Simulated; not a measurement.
# Timings for AlBiAs2: PBEsol and r²SCAN

The system is a crystal of composition AlBiAs2. A relaxation of cell and atoms at the r²SCAN level (4 atoms, 12×12×12 k mesh) took 28 min, on 1 thread of an Intel Xeon at 2.5 GHz (Skylake/Cascade Lake).

Starting cell: 4 atoms, space group R3m, edges of 8.483 Å, angles of 27.6°, 28.95 Å³ per atom. Relaxation of cell and atoms, run with an electronic-structure code. Further output: fields on a grid. Settings: plane waves to 500 eV with PAW; a 12×12×12 k mesh; no spin polarisation. r²SCAN took 28 min on 1 thread of an Intel Xeon at 2.5 GHz (Skylake/Cascade Lake). Result: relaxed volume 29.32 Å³/atom, no gap.

Starting cell: 4 atoms, space group R3m, edges of 8.300 Å, angles of 28.3°, 28.43 Å³ per atom. Relaxation of cell and atoms, computed with an electronic-structure code. Settings: plane waves to 420 eV with PAW; a 12×12×12 k mesh; no spin polarisation. PBEsol took 2.5 min on 1 thread of a virtual AMD Turin (Zen 5). Result: relaxed volume 28.54 Å³/atom, no gap.

The r²SCAN run was launched with `dft run input.yaml --threads 1 --pin off --max-ram 2560MiB --backend cpu --events-out ev --progress --plain --runs-dir out`.

Each time is the wall time of a single run on a host shared with other jobs, which makes it rough. The times of the program are those of a development build of December 2026. Results belong to these settings; their convergence is not shown here.
